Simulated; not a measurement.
# How long does CCSD(T) take for C3H6CaO?

C3H6CaO has 11 atoms, and is taken here as neutral and with spin multiplicity 1. A run at the CCSD(T)/def2-SVP level (110 basis functions) finished in 15 s, on 2 threads of an Arm Neoverse V1.

Neighbour distances include: Ca–O 2.17 Å, Ca–C 2.56 to 2.70 Å, C–O 1.30 Å, C–C 1.38 to 1.51 Å. Single points, computed with an electronic-structure code. Each run used 2 threads of an Arm Neoverse V1.
- PBE0 (def2-TZVPD, 241 functions; also forces): 11 s; energy −870.42035 hartree, HOMO–LUMO gap 4.92 eV, dipole 3.80 D
- MP2 (def2-TZVPP, 244 functions; 9 frozen orbitals): 6.9 s; energy −869.75735 hartree, correlation energy −0.96221 hartree
- CCSD(T) (def2-SVP, 110 functions; 9 frozen orbitals): 15 s; energy −869.29471 hartree, correlation energy −0.80576 hartree

No ratio to PBE0/def2-TZVPD is drawn for MP2/def2-TZVPP or CCSD(T)/def2-SVP, since the runs differ in settings.

The CCSD(T)/def2-SVP run was launched with `dft run input.yaml --threads 2 --pin off --max-ram 4350MiB --events-out events.jsonl --progress --plain --runs-dir runs`.

Each time is the wall time of a single run on a shared host, where other jobs can slow it. The program was a development build of December 2026, and later builds may differ in speed. Unless noted, its times include a search for a lower state from other starts. The results hold for the settings shown, and need not be converged.
